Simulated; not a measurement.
# How long does r²SCAN take for SrGa63O96?

The system is a supercell of composition SrGa63O96 with a charge of +1 per cell. A run at the r²SCAN level (160 atoms, 1×1×1 k mesh) took 7.7 s, on one NVIDIA H100 GPU and 4 threads of an AMD EPYC 7R13 (Zen 3). Every run below took under ten seconds.

Cell: 160 atoms, edges of 12.456, 12.333 and 11.754 Å, angles of 90°, 103.7° and 90°, 10.96 Å³ per atom. Single points with forces, run with an electronic-structure code. Settings: a 1×1×1 k mesh; no spin polarisation. Each one ran with one NVIDIA H100 GPU and 4 threads of an AMD EPYC 7R13 (Zen 3).

| Method | Basis | Gap (eV) | Largest force (eV/Å) | Wall time | Notes |
| --- | --- | --- | --- | --- | --- |
| PBE | PAW (an earlier set), 420 eV | 0.03 | 0.013 | 5.1 s | started from an earlier run |
| r²SCAN | PAW (an earlier set), 500 eV | 0.03 | 0.369 | 7.7 s |  |

No ratio is drawn from the two times, since the runs differ in settings.

Times are wall-clock times, each measured once on a host shared with other jobs, which makes it rough. Other jobs may have used the GPU too. The times of the program are those of a development build of December 2026. Gaps lie between the cell's highest filled and lowest empty level on the k mesh. The results hold for the settings shown, and need not be converged.
